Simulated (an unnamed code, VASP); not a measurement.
The cost of calculations on LiGa3

The system is a crystal of composition LiGa3. A run at the r²SCAN level (4 atoms, 8×8×8 k mesh) took 11 min in VASP, with 1 MPI rank on an Intel Xeon Platinum 8259CL (Cascade Lake).

Cell: 4 atoms, space group I4/mmm, edges of 4.949 Å, angles of 132.6°, 132.6° and 69.3°, 16.11 Å³ per atom. Single point with forces and stress, computed with VASP 6.6.1. Settings: plane waves to 520 eV with PAW (Ga_d, Li_sv); an 8×8×8 k mesh; no spin polarisation. r²SCAN took 11 min with 1 MPI rank on an Intel Xeon Platinum 8259CL (Cascade Lake). Result: no gap.

The time of r²SCAN includes a first step with PBE, which took 1.9 min.

The starting cell is the same as above. Relaxation of cell and atoms, computed with the unnamed code. Settings: plane waves to 420 eV with PAW; a 16×16×16 k mesh; no spin polarisation; PBE. Result: relaxed volume 16.97 Å³/atom, no gap.

Each step of the r²SCAN run was launched with:
    mpirun -np 1 vasp_std > vasp.out

Times are wall-clock times, each measured once on a shared host, where other jobs can slow it. The unnamed code was a development build of December 2026. Results belong to these settings; their convergence is not shown here.
